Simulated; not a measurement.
# What r²SCAN and CCSD(T) cost for C2H9NOSi3

C2H9NOSi3 (SMILES CO[SiH]([SiH3])[SiH2]C#N) has 16 atoms, and is taken here as neutral and with spin multiplicity 1. A run at the CCSD(T)/def2-SVP level (155 basis functions) took 47 s, on 2 threads of an Intel Xeon Platinum 8259CL (Cascade Lake). Every run below took under a minute.

Neighbour distances include: Si–Si 2.35 to 2.36 Å, Si–O 1.67 Å, Si–C 1.86 Å, C–O 1.41 Å. Single points, run with an electronic-structure code. Hardware for each run: 2 threads of an Intel Xeon Platinum 8259CL (Cascade Lake).
- MP2 (def2-TZVPP, 376 functions; 19 frozen orbitals): 24 s; energy −1078.34280 hartree, correlation energy −1.11349 hartree
- CCSD(T) (def2-SVP, 155 functions; 19 frozen orbitals): 47 s; energy −1077.67649 hartree, correlation energy −1.00729 hartree

No ratio is drawn from the two times, since the runs differ in settings.

Another geometry was used too. Neighbour distances include: Si–Si 2.31 to 2.33 Å, Si–O 1.64 Å, Si–C 1.87 Å, C–O 1.39 Å. Single point, run with an electronic-structure code. Settings: def2-SVP (155 functions); no search from other starts. r²SCAN-D4 took 3.9 s on 2 threads of an Intel Xeon Platinum 8259CL (Cascade Lake). Result: energy −1079.44621 hartree, HOMO–LUMO gap 5.05 eV.

The CCSD(T)/def2-SVP run was launched with `dft run input.yaml --threads 2 --pin off --max-ram 5220MiB --events-out events.jsonl --progress --plain --runs-dir runs`.

Times are wall-clock times, each measured once on a host shared with other jobs, which makes it rough. The program was a development build of December 2026, and later builds may differ in speed. Unless noted, its times include a search for a lower state from other starts. Results belong to these settings; their convergence is not shown here.
